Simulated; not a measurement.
# Si4H12O4: results and run times by method

Si4H12O4 has 20 atoms, and is taken here as neutral and with spin multiplicity 1. A run at the CCSD(T)/def2-TZVPP level (460 basis functions) finished in 22 s, on one NVIDIA H100 GPU and 4 threads of an AMD EPYC 7R13 (Zen 3). Every run below took under a minute.

Neighbour distances: Si–O 1.61 to 1.64 Å, Si–H 1.48 to 1.49 Å, O–H 0.96 Å. No bond of normal length joins SiH4 and Si3H8O4, which come within 2.91 Å. The geometry need not be a minimum. Single points, run with an electronic-structure code.

| Method | Basis | Energy (hartree) | Correlation energy (hartree) | HOMO–LUMO gap (eV) | Wall time | Hardware | Notes |
| --- | --- | --- | --- | --- | --- | --- | --- |
| LDA | def2-TZVPP (460 functions) | −1459.65843 | – | – | 2.3 s | 1 × NVIDIA H100 + 4 threads, AMD EPYC 7R13 (Zen 3) |  |
| PBE-D4 | def2-TZVPP (460 functions) | −1465.60329 | – | – | 2.3 s | 1 × NVIDIA H100 + 4 threads, AMD EPYC 7R13 (Zen 3) |  |
| B97M-V | def2-TZVPP (460 functions) | −1466.15948 | – | – | 3.2 s | 1 × NVIDIA H100 + 4 threads, AMD EPYC 7R13 (Zen 3) |  |
| r²SCAN-D4 | def2-TZVPP (460 functions) | −1466.29469 | – | – | 2.5 s | 1 × NVIDIA H100 + 4 threads, AMD EPYC 7R13 (Zen 3) |  |
| HF | STO-3G (68 functions) | −1444.88505 | – | – | 0.50 s | 4 threads, AMD EPYC 7R13 (Zen 3) |  |
| B3LYP-D4 | def2-TZVPP (460 functions) | −1466.67242 | – | – | 2.2 s | 1 × NVIDIA H100 + 4 threads, AMD EPYC 7R13 (Zen 3) |  |
| PBE0-D4 | def2-TZVPP (460 functions) | −1465.73304 | – | 8.58 | 2.2 s | 1 × NVIDIA H100 + 4 threads, AMD EPYC 7R13 (Zen 3) |  |
| ωB97M-V | def2-TZVPP (460 functions) | −1466.35579 | – | – | 3.1 s | 1 × NVIDIA H100 + 4 threads, AMD EPYC 7R13 (Zen 3) |  |
| PBE-QIDH | def2-TZVPP (460 functions) | −1465.35481 | – | – | 3.0 s | 1 × NVIDIA H100 + 4 threads, AMD EPYC 7R13 (Zen 3) | 24 frozen orbitals |
| MP2 | def2-QZVPP (868 functions) | −1464.29629 | −1.57062 | – | 4.8 s | 1 × NVIDIA H100 + 4 threads, AMD EPYC 7R13 (Zen 3) | 24 frozen orbitals |
| RPA@PBE | def2-TZVPP (460 functions) | −1464.98541 | −2.43156 | – | 3.7 s | 1 × NVIDIA H100 + 4 threads, AMD EPYC 7R13 (Zen 3) | 24 frozen orbitals |
| CCSD(T) | def2-TZVPP (460 functions) | −1464.25522 | −1.58323 | – | 22 s | 1 × NVIDIA H100 + 4 threads, AMD EPYC 7R13 (Zen 3) | 24 frozen orbitals |

No ratio to PBE-D4/def2-TZVPP is drawn for the higher levels, because of different settings or a GPU on a shared host.

The CCSD(T)/def2-TZVPP run was launched with `dft run in.yaml --threads 4 --pin off --events-out ev --progress --plain --max-ram 46080MiB --backend cuda --devices 0, --max-vram 37GiB`.

Each time is the wall time of a single run on a host shared with other jobs, which makes it rough. Other jobs may have used the GPU too. The times of the program are those of a development build of December 2026. Unless noted, its times include a search for a lower state from other starts. Results belong to these settings; their convergence is not shown here.
